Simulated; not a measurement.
# What PBE and CCSD(T) cost for ZnH2Se

ZnH2Se has 4 atoms, and is taken here as neutral and with spin multiplicity 1. A run at the CCSD(T)/def2-TZVPP level (140 basis functions) finished in 23 s, on 2 threads of an Arm Neoverse V2.

Neighbour distances: Zn–Se 2.15 Å, H–H 0.76 Å. No bond of normal length joins ZnSe and H2, which come within 2.09 Å. Single points, computed with an electronic-structure code. Settings: def2-TZVPP (140 functions). Each run used 2 threads of an Arm Neoverse V2.

| Method | Energy (hartree) | Correlation energy (hartree) | HOMO–LUMO gap (eV) | Wall time | Notes |
| --- | --- | --- | --- | --- | --- |
| PBE-D4 | −4181.48170 | – | – | 1.4 s |  |
| r²SCAN-D4 | −4182.08178 | – | – | 3.2 s |  |
| B3LYP-D4 | −4182.20375 | – | – | 2.1 s |  |
| PBE0-D4 | −4181.57211 | – | 3.24 | 1.9 s |  |
| ωB97M-V | −4181.86196 | – | – | 8.0 s |  |
| CCSD(T) | −4179.54390 | −0.78477 | – | 23 s | 18 frozen orbitals |

With matching settings and hardware, r²SCAN-D4 took about 2.3 times as long as PBE-D4, ωB97M-V about 5.7 times and CCSD(T) about 16 times.

The CCSD(T) run was launched with `dft run in.yaml --threads 2 --pin off --events-out ev --progress --plain --max-ram 4352MiB`.

Each time is the wall time of a single run on a shared host, where other jobs can slow it. The program was a development build of December 2026, and later builds may differ in speed. Unless noted, its times include a search for a lower state from other starts. Results belong to these settings; their convergence is not shown here.
